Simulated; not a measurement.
# Timings for GeSi2H8: PBE, PBE0 and more

GeSi2H8 has 11 atoms, and is taken here with a charge of −1 and with spin multiplicity 2. A run at the PBE0-D4/def2-TZVPD level (212 basis functions) needed 19 s, on 4 threads of an Arm Neoverse V2, building on an earlier run. Every run below took under a minute.

Neighbour distances: Ge–Si 2.38 Å, Si–Si 2.35 Å, Ge–H 1.54 Å, Si–H 1.50 Å. Single points, run with an electronic-structure code. Settings: def2-TZVPD (212 functions); unrestricted; no search from other starts; started from an earlier run. Each run used 4 threads of an Arm Neoverse V2.
- PBE-D4: 12 s; energy −2660.14948 hartree
- r²SCAN-D4: 31 s; energy −2660.70376 hartree
- PBE0-D4: 19 s; energy −2660.26350 hartree

No ratio to PBE-D4 is drawn for r²SCAN-D4 or PBE0-D4, because of a start from an earlier run. The highest filled level lies above zero in at least one run, where the extra charge is then held only by the finite basis.

The PBE0-D4 run was launched with `dft run in.yaml --threads 4 --pin off --events-out ev --progress --plain --max-ram 3916MiB`.

Times are wall-clock times, each measured once on a host shared with other jobs, which makes it rough. The times of the program are those of a development build of December 2026. The results hold for the settings shown, and need not be converged.
